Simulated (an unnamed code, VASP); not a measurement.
# NaSrI3: results and run times by method

The system is a crystal of composition NaSrI3. A relaxation of cell and atoms at the r²SCAN+rVV10 level (5 atoms, 6×6×6 k mesh) took 2.9 min in the unnamed code, on 2 threads of an Arm Neoverse V2.

Starting cell: 5 atoms, space group R3m, edges of 10.591 Å, angles of 26.6°, 41.95 Å³ per atom. Relaxation of cell and atoms, run with the unnamed code. Settings: plane waves to 500 eV with PAW; a 6×6×6 k mesh; no spin polarisation. r²SCAN+rVV10 took 2.9 min on 2 threads of an Arm Neoverse V2. Result: relaxed volume 41.91 Å³/atom, gap 3.52 eV.

Another cell: 5 atoms, space group R3m, edges of 6.423 Å, angles of 87.8°, 52.87 Å³ per atom. Single point with forces and stress, computed with VASP 6.6.1. Settings: plane waves to 500 eV with PAW (I, Na_pv, Sr_sv); a 4×4×4 k mesh; no spin polarisation; PBEsol. Result: gap 3.39 eV, pressure 0.1 GPa, largest force 0.007 eV/Å.

The r²SCAN+rVV10 run was launched with `dft run input.yaml --threads 2 --pin off --max-ram 2211MiB --backend cpu --events-out ev --progress --plain --runs-dir out`.

Times are wall-clock times, each measured once on a shared host, where other jobs can slow it. The unnamed code was a development build of December 2026, and later builds may differ in speed. Gaps are read on the k mesh, which can miss the band edges. Results belong to these settings; their convergence is not shown here.
